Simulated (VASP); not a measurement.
Au2SiSbN3: results and run times by method

The system is a periodic cell of composition Au2SiSbN3. A run at the r²SCAN level (7 atoms, 8×8×8 k mesh) finished in 53 min in VASP, with 1 MPI rank on an Intel Xeon.

Cell: 7 atoms, space group P1, edges of 4.534, 5.528 and 5.247 Å, angles of 67.8°, 74.5° and 94.6°, 16.41 Å³ per atom. Single points with forces and stress, computed with VASP 6.6.1. Settings: an 8×8×8 k mesh; no spin polarisation.

Method  Basis                        Gap (eV)  Pressure (GPa)  Largest force (eV/Å)  Wall time  Hardware
PBE     PAW (Au, N, Sb, Si), 600 eV  0.39      −0.1            0.139                 17 min     1 MPI rank, AMD EPYC (Zen 5)
r²SCAN  PAW (Au, N, Sb, Si), 660 eV  0.57      −3.6            0.320                 53 min     1 MPI rank, Intel Xeon

No ratio is drawn from the two times, since the runs differ in hardware and settings. The time of r²SCAN includes a first step with PBE, which took 16 min.

Each step of the r²SCAN run was launched with:
    mpirun -np 1 vasp_std > vasp.out

Each time is the wall time of a single run on a host shared with other jobs, which makes it rough. Gaps are read on the k mesh, which can miss the band edges. Results belong to these settings; their convergence is not shown here.
